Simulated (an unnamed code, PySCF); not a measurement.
CH8OSSi2 at 10 levels of theory: results, times and hardware

CH8OSSi2 (SMILES CS[SiH2]O[SiH3]) has 13 atoms, and is taken here as neutral and with spin multiplicity 1. A run at the CCSD(T)/def2-TZVPP level (300 basis functions) took 5.3 min in the unnamed code, on 4 threads of an Arm Neoverse V1.

Neighbour distances include: Si–S 2.12 Å, C–S 1.82 Å, Si–O 1.64 Å, Si–H 1.48 to 1.49 Å. Single points, run with the unnamed code. Hardware for each run: 4 threads of an Arm Neoverse V1.

Method     Basis                       Energy (hartree)  Correlation energy (hartree)  HOMO–LUMO gap (eV)  Dipole (D)  Wall time  Notes
PBE-D4     def2-TZVPP (300 functions)  −1094.89730       –                             5.02                1.25        3.6 s      also forces
r²SCAN-D4  def2-TZVPP (300 functions)  −1095.37017       –                             5.65                1.31        7.0 s      also forces
B3LYP-D4   def2-TZVPP (300 functions)  −1095.59805       –                             6.65                1.22        8.0 s      also forces
PBE0-D4    def2-TZVPP (300 functions)  −1095.00098       –                             7.09                –           4.9 s
ωB97X-V    def2-TZVPP (300 functions)  −1095.32491       –                             11.46               –           12 s
B2PLYP     def2-TZVPP (300 functions)  −1095.05364       –                             –                   –           9.0 s      17 frozen orbitals
MP2        def2-QZVPP (564 functions)  −1093.93165       −0.90267                      –                   –           36 s       17 frozen orbitals
CCSD(T)    def2-TZVPP (300 functions)  −1093.92811       −0.93516                      –                   –           5.3 min    17 frozen orbitals

At the same numerical settings on the same kind of machine, r²SCAN-D4/def2-TZVPP took about 1.9 times as long as PBE-D4/def2-TZVPP, and B3LYP-D4/def2-TZVPP about 2.2 times. No ratio to PBE-D4/def2-TZVPP is drawn for the other higher levels, since the runs differ in settings.

Another geometry was used too. Neighbour distances include: Si–S 2.13 Å, C–S 1.82 Å, Si–O 1.66 to 1.67 Å, Si–H 1.49 Å. NMR calculations, run with PySCF 2.14.0 (with in-house routines). Settings: pcSseg-1 (146 functions); density fitting. Hardware for each run: 1 thread of an Arm Neoverse N1.

Method  Mean C shielding (ppm)  Mean H shielding (ppm)  HOMO–LUMO gap (eV)
PBE     164.5                   27.05                   5.16
B3LYP   164.0                   27.44                   6.82

The CCSD(T)/def2-TZVPP run was launched with:
    dft run in.yaml --threads 4 --pin off --events-out ev --progress --plain --max-ram 10444MiB

Each time is the wall time of a single run on a host shared with other jobs, which makes it rough. The unnamed code was a development build of December 2026, and later builds may differ in speed. Unless noted, its times include a search for a lower state from other starts. Results belong to these settings; their convergence is not shown here.
